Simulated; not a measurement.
# Timings for WH7OCl: PBE and PBE0

WH7OCl has 10 atoms, and is taken here as neutral and with spin multiplicity 1. A geometry optimisation at the PBE0/def2-mTZVP level (103 basis functions) took 68 s, on 2 threads of an Arm Neoverse V1. Every run below took under five minutes.

Neighbour distances at the start: W–Cl 2.38 Å, W–H 1.67 to 1.72 Å, O–H 0.96 to 0.98 Å. No bond of normal length joins WH5Cl and H2O, which come within 2.57 Å. Geometry optimisation, run with an electronic-structure code. Settings: def2-mTZVP (103 functions); core potential. PBE0 took 68 s on 2 threads of an Arm Neoverse V1. Result: energy −606.46738 hartree, dipole 4.92 D.

Neighbour distances at the start: W–Cl 2.38 Å, W–H 1.67 to 1.73 Å, O–H 0.98 to 0.99 Å. No bond of normal length joins WH5Cl and H2O, which come within 2.43 Å. Geometry optimisation, run with an electronic-structure code. Settings: def2-SVP (99 functions); core potential. PBE took 51 s on 2 threads of an Arm Neoverse V1. Result: energy −606.25271 hartree, dipole 4.95 D.

The PBE0/def2-mTZVP run was launched with `dft run input.yaml --threads 2 --pin off --max-ram 3072MiB --backend cpu --events-out ev --progress --plain --runs-dir out`.

Each time is the wall time of a single run on a host shared with other jobs, which makes it rough. The program was a development build of December 2026, and later builds may differ in speed. Unless noted, its times include a search for a lower state from other starts. Results belong to these settings; their convergence is not shown here.
